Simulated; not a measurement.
# Timings for Bi8H12O18: BLYP, RPA@PBE and more

Bi8H12O18 has 38 atoms, and is taken here as neutral and with spin multiplicity 1. A run at the RPA@PBE/def2-SVP level (520 basis functions) needed 14 s, on one NVIDIA H100 GPU and 2 threads of an AMD EPYC 7R13 (Zen 3), building on an earlier run.

Neighbour distances: Bi–Bi 3.35 to 3.68 Å, Bi–O 2.05 to 2.64 Å, O–H 0.97 to 1.00 Å. Single points, run with an electronic-structure code. Settings: def2-SVP (520 functions); no search from other starts; core potential; started from an earlier run. Each one ran with one NVIDIA H100 GPU and 2 threads of an AMD EPYC 7R13 (Zen 3).

| Method | Energy (hartree) | Correlation energy (hartree) | HOMO–LUMO gap (eV) | Dipole (D) | Wall time | Notes |
| --- | --- | --- | --- | --- | --- | --- |
| BLYP-D4 | −3077.51651 | – | 2.87 | – | 7.5 s | density fitting |
| revPBE-D4 | −3078.10475 | – | 2.93 | – | 6.5 s | density fitting |
| B97M-V | −3077.31271 | – | 3.23 | – | 9.0 s | density fitting |
| r²SCAN-D4 | −3077.92676 | – | 3.31 | 6.44 | 9.0 s | density fitting; also forces |
| PBE0-D4 | −3076.34771 | – | 4.83 | – | 6.0 s | density fitting |
| MP2 | −3066.52874 | −4.54158 | – | – | 9.0 s | 50 frozen orbitals |
| RPA@PBE | −3068.23904 | −6.73680 | – | – | 14 s | 50 frozen orbitals |

No ratio to BLYP-D4 is drawn for the higher levels, because of different settings or a start from an earlier run.

The RPA@PBE run was launched with `dft run in.yaml --threads 2 --pin off --events-out ev --progress --plain --max-ram 22528MiB --backend cuda --devices 0, --max-vram 18GiB`.

Each time is the wall time of a single run on a shared host, where other jobs can slow it. Other jobs may have used the GPU too. The program was a development build of December 2026, and later builds may differ in speed. The results hold for the settings shown, and need not be converged.
